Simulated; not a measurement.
# CH7B at 2 levels of theory: results, times and hardware

CH7B has 9 atoms, and is taken here as neutral and with spin multiplicity 1. A geometry optimisation at the PBE0-D4/def2-SVP level (63 basis functions) needed 12 s, on 1 thread of an Arm Neoverse V1. Every run below took under a minute.

Neighbour distances at the start: C–H 1.10 to 1.11 Å, B–H 1.20 to 1.21 Å. No bond of normal length joins BH3 and CH4, which come within 1.87 Å. Geometry optimisation, run with an electronic-structure code. Settings: def2-SVP (63 functions). PBE0-D4 took 12 s on 1 thread of an Arm Neoverse V1. Result: energy −66.96883 hartree, dipole 1.08 D.

Neighbour distances at the start: C–H 1.09 to 1.11 Å, B–H 1.19 Å. No bond of normal length joins BH3 and CH4, which come within 1.87 Å. Geometry optimisation, computed with an electronic-structure code. Settings: def2-TZVP (104 functions). r²SCAN-D4 took 11 s on 4 threads of an AMD EPYC 7R43 (Zen 3). Result: energy −67.08874 hartree, dipole 0.93 D.

The PBE0-D4/def2-SVP run was launched with `dft run input.yaml --threads 1 --pin off --max-ram 2048MiB --backend cpu --events-out ev --progress --plain --runs-dir out`.

Times are wall-clock times, each measured once on a host shared with other jobs, which makes it rough. The program was a development build of December 2026, and later builds may differ in speed. Unless noted, its times include a search for a lower state from other starts. Results belong to these settings; their convergence is not shown here.
